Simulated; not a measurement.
Si2SbH7 at 2 levels of theory: results, times and hardware

Si2SbH7 (SMILES [SiH2-][SbH2+][SiH3]) has 10 atoms, and is taken here as neutral and with spin multiplicity 1. A run at the r²SCAN-D4/def2-SVP level (97 basis functions) needed 1.6 s, on 1 thread of an Intel Xeon 6975P-C (Granite Rapids).

Neighbour distances: Si–Sb 2.58 to 2.59 Å, Sb–H 1.68 Å, Si–H 1.47 to 1.50 Å. Single points, computed with an electronic-structure code. Each run used 1 thread of an Intel Xeon 6975P-C (Granite Rapids).

Method     Basis                    Energy (hartree)  HOMO–LUMO gap (eV)  Wall time  Notes
r²SCAN-D4  def2-SVP (97 functions)  −823.20417        2.38                1.6 s      no search from other starts; core potential
HF         STO-3G (52 functions)    −6826.56300       –                   0.38 s

No ratio is drawn from the two times, since the runs differ in settings.

The r²SCAN-D4/def2-SVP run was launched with:
    dft run input.yaml --threads 1 --pin off --max-ram 2610MiB --events-out events.jsonl --progress --plain --runs-dir runs

Each time is the wall time of a single run on a host shared with other jobs, which makes it rough. The program was a development build of December 2026, and later builds may differ in speed. Unless noted, its times include a search for a lower state from other starts. Results belong to these settings; their convergence is not shown here.
